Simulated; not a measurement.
# The cost of calculations on C4H11NSi

C4H11NSi (SMILES NC1([SiH3])CCC1) has 17 atoms, and is taken here as neutral and with spin multiplicity 1. A run at the CCSD(T)/def2-SVP level (143 basis functions) needed 84 s, on 2 threads of an AMD EPYC (Zen 3).

Neighbour distances include: Si–C 1.92 Å, C–N 1.47 Å, C–C 1.55 to 1.56 Å, Si–H 1.51 Å. Single points, computed with an electronic-structure code. Hardware for each run: 2 threads of an AMD EPYC (Zen 3).
- MP2 (def2-TZVPP, 351 functions; 10 frozen orbitals): 35 s; energy −502.32911 hartree, correlation energy −1.03137 hartree
- CCSD(T) (def2-SVP, 143 functions; 10 frozen orbitals): 84 s; energy −501.90885 hartree, correlation energy −0.94549 hartree

No cost ratio is given, since the runs differ in settings.

Another geometry was used too. Neighbour distances include: Si–C 1.91 Å, C–N 1.46 Å, C–C 1.53 to 1.54 Å, Si–H 1.46 to 1.47 Å. Single point, run with an electronic-structure code. Settings: def2-SVP (143 functions); no search from other starts. r²SCAN-D4 took 5.7 s on 2 threads of an AMD EPYC (Zen 3). Result: energy −502.84085 hartree, HOMO–LUMO gap 5.57 eV.

The CCSD(T)/def2-SVP run was launched with `dft run input.yaml --threads 2 --pin off --max-ram 5220MiB --events-out events.jsonl --progress --plain --runs-dir runs`.

Times are wall-clock times, each measured once on a host shared with other jobs, which makes it rough. The times of the program are those of a development build of December 2026. Unless noted, its times include a search for a lower state from other starts. Results belong to these settings; their convergence is not shown here.
